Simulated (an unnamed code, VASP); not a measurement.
# Timings for Cu4Ga4Sb4I4: HSE06 and more

The system is an interface cell of composition Cu4Ga4Sb4I4. A run at the HSE06 level (16 atoms, 4×4×1 k mesh) needed 97 s in the unnamed code, on one NVIDIA H100 GPU and 2 threads of an AMD EPYC 7R13 (Zen 3).

Cell: 16 atoms, edges of 4.394, 6.214 and 17.205 Å, angles of 90°. Single points, computed with the unnamed code. Settings: no spin polarisation. Each run used one NVIDIA H100 GPU and 2 threads of an AMD EPYC 7R13 (Zen 3).

| Method | Basis | k mesh | Gap (eV) | Largest force (eV/Å) | Wall time | Notes |
| --- | --- | --- | --- | --- | --- | --- |
| r²SCAN | PAW (an earlier set), 500 eV | 6×4×2 | 0.74 | 0.087 | 36 s | also forces |
| HSE06 | PAW (an earlier set), 420 eV | 4×4×1 | 1.17 | – | 97 s |  |

No ratio is drawn from the two times, since the runs differ in settings. A busy host probably lengthened the runs of r²SCAN and HSE06.

Another structure of this composition: 16 atoms, edges of 4.297, 6.078 and 17.408 Å, angles of 90°. Single points with forces and stress, computed with VASP 6.6.1. Settings: a 6×4×2 k mesh; no spin polarisation.

| Method | Basis | Gap (eV) | Largest force (eV/Å) |
| --- | --- | --- | --- |
| PBE | PAW (Cu, Ga_d, I, Sb), 520 eV | 0.45 | 0.016 |
| r²SCAN | PAW (Cu, Ga_d, I, Sb), 580 eV | 0.85 | 0.076 |

Each step of the r²SCAN (VASP) run was launched with `mpirun -np 1 vasp_std > vasp.out`.

Times are wall-clock times, each measured once on a shared host, where other jobs can slow it. Other jobs may have used the GPU too. The unnamed code was a development build of December 2026, and later builds may differ in speed. Gaps lie between the cell's highest filled and lowest empty level on the k mesh. The results hold for the settings shown, and need not be converged.
